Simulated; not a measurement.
# Timings for CH4BClSi: PBE, CCSD(T) and more

CH4BClSi has 8 atoms, and is taken here as neutral and with spin multiplicity 1. A run at the CCSD(T)/def2-TZVPP level (202 basis functions) took 1.9 min, on 2 threads of an Arm Neoverse V2.

Neighbour distances include: C–Cl 1.68 Å, B–Cl 1.77 Å, B–Si 1.98 Å, Si–H 1.53 Å. Single points, run with an electronic-structure code. Settings: def2-TZVPP (202 functions). Each run used 2 threads of an Arm Neoverse V2.
- PBE-D4: 3.9 s; energy −814.47698 hartree
- r²SCAN-D4: 7.0 s; energy −814.79525 hartree
- B3LYP-D4: 3.6 s; energy −814.94540 hartree
- PBE0-D4: 4.0 s; energy −814.53409 hartree, HOMO–LUMO gap 2.50 eV
- ωB97M-V: 13 s; energy −814.79449 hartree
- CCSD(T) (12 frozen orbitals): 1.9 min; energy −813.79267 hartree, correlation energy −0.68340 hartree

At the same numerical settings on the same kind of machine, r²SCAN-D4 took about 1.8 times as long as PBE-D4, ωB97M-V about 3.2 times and CCSD(T) about 29 times. The T1 diagnostic reaches 0.058, so coupled cluster is less dependable here than usual.

The CCSD(T) run was launched with `dft run in.yaml --threads 2 --pin off --events-out ev --progress --plain --max-ram 4352MiB`.

Times are wall-clock times, each measured once on a host shared with other jobs, which makes it rough. The times of the program are those of a development build of December 2026. Unless noted, its times include a search for a lower state from other starts. The results hold for the settings shown, and need not be converged.
